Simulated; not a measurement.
# What PBE and RPA@PBE cost for Rb4Br3

Rb4Br3 has 7 atoms, and is taken here as neutral and with spin multiplicity 2. A run at the RPA@PBE/def2-TZVP level (276 basis functions) finished in 39 s, on 4 threads of an Arm Neoverse V2, building on an earlier run. Every run below took under a minute.

Neighbour distances: Rb–Rb 4.54 to 4.67 Å, Rb–Br 3.16 to 3.45 Å. Single points, computed with an electronic-structure code. Settings: unrestricted; no search from other starts. Each one ran with 4 threads of an Arm Neoverse V2.

| Method | Basis | Energy (hartree) | Correlation energy (hartree) | Dipole (D) | Wall time | Notes |
| --- | --- | --- | --- | --- | --- | --- |
| PBE-D4 | def2-TZVP (276 functions) | −7818.04303 | – | 4.67 | 20 s | core potential; started from an earlier run; also forces |
| r²SCAN-D4 | def2-TZVP (276 functions) | −7819.23280 | – | – | 50 s | core potential; started from an earlier run |
| HF | STO-3G (142 functions) | −19264.97947 | – | – | 6.0 s |  |
| BHLYP-D4 | def2-TZVP (276 functions) | −7819.03688 | – | – | 28 s | core potential; started from an earlier run |
| PBE0-D4 | def2-TZVP (276 functions) | −7818.31932 | – | – | 27 s | core potential; started from an earlier run |
| B2PLYP | def2-TZVP (276 functions) | −7817.73174 | – | – | 43 s | 27 frozen orbitals; core potential; started from an earlier run |
| MP2 | def2-TZVP (276 functions) | −7813.97859 | −1.12754 | – | 27 s | 27 frozen orbitals; core potential; started from an earlier run |
| RPA@PBE | def2-TZVP (276 functions) | −7814.49981 | −1.70394 | – | 39 s | 27 frozen orbitals; core potential; started from an earlier run |

No ratio to PBE-D4/def2-TZVP is drawn for the higher levels, since the runs differ in settings.

The RPA@PBE/def2-TZVP run was launched with `dft run in.yaml --threads 4 --pin off --events-out ev --progress --plain --max-ram 4787MiB`.

Each time is the wall time of a single run on a host shared with other jobs, which makes it rough. The program was a development build of December 2026, and later builds may differ in speed. The results hold for the settings shown, and need not be converged.
